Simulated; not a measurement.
What r²SCAN and CCSD(T) cost for C4H7FSe

C4H7FSe (SMILES FC1CCC[Se]1) has 13 atoms, and is taken here as neutral and with spin multiplicity 1. A run at the CCSD(T)/def2-SVP level (137 basis functions) finished in 30 s, on 4 threads of an Arm Neoverse V1.

Neighbour distances: C–Se 1.98 to 1.99 Å, C–F 1.39 Å, C–C 1.52 to 1.53 Å, C–H 1.11 Å. Single points, run with an electronic-structure code. Hardware for each run: 4 threads of an Arm Neoverse V1.

Method   Basis                       Energy (hartree)  Correlation energy (hartree)  Wall time  Notes
MP2      def2-TZVPP (301 functions)  −2656.12670       −1.20409                      8.1 s      14 frozen orbitals
CCSD(T)  def2-SVP (137 functions)    −2655.38351       −1.05652                      30 s       14 frozen orbitals

No ratio is drawn from the two times, since the runs differ in settings.

Another geometry was used too. Neighbour distances: C–Se 1.98 to 2.00 Å, C–F 1.36 Å, C–C 1.52 Å, C–H 1.09 to 1.10 Å. Single point, computed with an electronic-structure code. Settings: def2-SVP (137 functions); no search from other starts. r²SCAN-D4 took 2.0 s on 4 threads of an Arm Neoverse V1. Result: energy −2657.40290 hartree.

The CCSD(T)/def2-SVP run was launched with:
    dft run input.yaml --threads 4 --pin off --max-ram 7830MiB --events-out events.jsonl --progress --plain --runs-dir runs

Times are wall-clock times, each measured once on a shared host, where other jobs can slow it. The times of the program are those of a development build of December 2026. Unless noted, its times include a search for a lower state from other starts. Results belong to these settings; their convergence is not shown here.
